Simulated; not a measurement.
# Timings for TaB2: PBE and r²SCAN

The system is a crystal of composition TaB2. A relaxation of cell and atoms at the r²SCAN level (3 atoms, 18×18×14 k mesh) took 2.1 min, on 1 thread of an Arm Neoverse N1. Every run below took under five minutes.

Starting cell: 3 atoms, space group P6/mmm, edges of 3.089, 3.089 and 3.356 Å, angles of 90°, 90° and 120°, 9.24 Å³ per atom. Relaxations of cell and atoms, run with an electronic-structure code. Settings: an 18×18×14 k mesh; no spin polarisation.

| Method | Basis | Relaxed volume (Å³/atom) | Gap (eV) | Wall time | Hardware |
| --- | --- | --- | --- | --- | --- |
| PBE | PAW, 420 eV | 9.22 | none | 31 s | 1 thread, Arm Neoverse V1 |
| r²SCAN | PAW, 500 eV | 9.11 | none | 2.1 min | 1 thread, Arm Neoverse N1 |

No cost ratio is given, since the runs differ in hardware and settings.

The r²SCAN run was launched with `dft run input.yaml --threads 1 --pin off --max-ram 2560MiB --backend cpu --events-out ev --progress --plain --runs-dir out`.

Times are wall-clock times, each measured once on a shared host, where other jobs can slow it. The program was a development build of December 2026, and later builds may differ in speed. Results belong to these settings; their convergence is not shown here.
